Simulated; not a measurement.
# AlSi2H4O at 2 levels of theory: results, times and hardware

AlSi2H4O has 8 atoms, and is taken here as neutral and with spin multiplicity 2. A run at the r²SCAN-D4/def2-SVP level (88 basis functions) finished in 3.6 s, on 2 threads of an Intel Xeon Platinum 8259CL (Cascade Lake).

Neighbour distances: Al–Si 2.46 to 2.53 Å, Si–O 1.59 to 1.75 Å, Si–H 1.48 Å, Al–H 1.58 to 1.59 Å. Single points, computed with an electronic-structure code. Settings: unrestricted. Each run used 2 threads of an Intel Xeon Platinum 8259CL (Cascade Lake).
- r²SCAN-D4 (def2-SVP, 88 functions; no search from other starts): 3.6 s; energy −898.57532 hartree
- HF (STO-3G, 36 functions): 0.59 s; energy −886.33866 hartree

No cost ratio is given, since the runs differ in settings.

The r²SCAN-D4/def2-SVP run was launched with `dft run input.yaml --threads 2 --pin off --max-ram 4350MiB --events-out events.jsonl --progress --plain --runs-dir runs`.

Each time is the wall time of a single run on a shared host, where other jobs can slow it. The program was a development build of December 2026, and later builds may differ in speed. Unless noted, its times include a search for a lower state from other starts. Results belong to these settings; their convergence is not shown here.
